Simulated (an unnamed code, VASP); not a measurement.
# The cost of calculations on PbSn2Sb4

The system is a crystal of composition PbSn2Sb4. A relaxation of cell and atoms at the r²SCAN+rVV10 level (7 atoms, 6×6×6 k mesh) finished in 1.8 min in the unnamed code, on 4 threads of an Arm Neoverse V1.

Starting cell: 7 atoms, space group I4/mmm, edges of 6.385 Å, angles of 104.3°, 104.3° and 120.3°, 27.84 Å³ per atom. Relaxation of cell and atoms, run with the unnamed code. Settings: plane waves to 500 eV with PAW; a 6×6×6 k mesh; no spin polarisation. r²SCAN+rVV10 took 1.8 min on 4 threads of an Arm Neoverse V1. Result: relaxed volume 28.57 Å³/atom, no gap.

The cell is the same as at the start above. Single point with forces and stress, computed with VASP 6.6.1. Settings: plane waves to 500 eV with PAW (Pb_d, Sb, Sn_d); a 4×4×4 k mesh; no spin polarisation; PBEsol. Result: no gap, pressure 0.0 GPa.

The r²SCAN+rVV10 run was launched with `dft run input.yaml --threads 4 --pin off --max-ram 4608MiB --backend cpu --events-out ev --progress --plain --runs-dir out`.

Times are wall-clock times, each measured once on a shared host, where other jobs can slow it. The unnamed code was a development build of December 2026, and later builds may differ in speed. The results hold for the settings shown, and need not be converged.
